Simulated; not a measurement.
# The cost of calculations on Gd2SO2

The system is a crystal of composition Gd2SO2. A run at the revPBE0 level (5 atoms, 4×4×2 k mesh) finished in 19 s, on 8 threads of an Arm Neoverse V2, building on an earlier run. Every run below took under a minute.

Starting cell: 5 atoms, space group P-3m1, edges of 3.856, 3.856 and 6.658 Å, angles of 90°, 90° and 120°, 17.15 Å³ per atom. Relaxations at fixed volume, run with an electronic-structure code. Further output: populations. Settings: an 8×8×4 k mesh; spin-polarised; started from an earlier run. Hardware for each run: 8 threads of an Arm Neoverse V1.

| Method | Basis | Gap (eV) | Wall time | Notes |
| --- | --- | --- | --- | --- |
| BLYP+U | PAW, 420 eV | 3.23 | 17 s | U = 6 eV on Gd |
| revPBE-D4+U | PAW, 420 eV | 3.21 | 16 s | U = 6 eV on Gd |
| r²SCAN+U | PAW, 500 eV | 3.46 | 44 s | U = 4 eV on Gd |

No ratio to BLYP+U is drawn for r²SCAN+U, since the runs differ in settings.

The cell is the same as at the start above. Single points with forces, stress, populations and fields on a grid, computed with an electronic-structure code. Settings: plane waves to 420 eV with PAW; a 4×4×2 k mesh; spin-polarised. Each one ran with 8 threads of an Arm Neoverse V2.

| Method | Gap (eV) | Pressure (GPa) | Largest force (eV/Å) | Wall time | Notes |
| --- | --- | --- | --- | --- | --- |
| PBE | 2.50 | 1.2 | 0.054 | 1.7 s |  |
| revPBE0 | 5.12 | 1.6 | 0.166 | 19 s | started from an earlier run; also DOS |

No cost ratio is given, since the runs differ in settings. From PBE to revPBE0 the gap goes from 2.50 to 5.12 eV.

The revPBE0 run was launched with `dft run input.yaml --threads 8 --pin off --max-ram 12288MiB --backend cpu --events-out ev --progress --plain --runs-dir out`.

Times are wall-clock times, each measured once on a host shared with other jobs, which makes it rough. The program was a development build of December 2026, and later builds may differ in speed. With spin, its times can include a search for a lower state. Gaps are read on the k mesh, which can miss the band edges. Results belong to these settings; their convergence is not shown here.
